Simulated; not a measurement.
# C3H2FNa at 2 levels of theory: results, times and hardware

C3H2FNa has 7 atoms, and is taken here as neutral and with spin multiplicity 1. A run at the r²SCAN-D4/def2-SVP level (81 basis functions) took 2.4 s, on 1 thread of an Arm Neoverse V1. Every run below took under ten seconds.

Neighbour distances include: Na–F 1.96 Å, Na–C 2.19 Å, C–F 1.48 Å, C–C 1.28 to 1.31 Å. Single points, run with an electronic-structure code. Hardware for each run: 1 thread of an Arm Neoverse V1.
- r²SCAN-D4 (def2-SVP, 81 functions; no search from other starts): 2.4 s; energy −377.19177 hartree
- HF (STO-3G, 31 functions): 0.16 s; energy −371.13954 hartree

No ratio is drawn from the two times, since the runs differ in settings.

The r²SCAN-D4/def2-SVP run was launched with `dft run input.yaml --threads 1 --pin off --max-ram 2610MiB --events-out events.jsonl --progress --plain --runs-dir runs`.

Times are wall-clock times, each measured once on a host shared with other jobs, which makes it rough. The program was a development build of December 2026, and later builds may differ in speed. Unless noted, its times include a search for a lower state from other starts. Results belong to these settings; their convergence is not shown here.
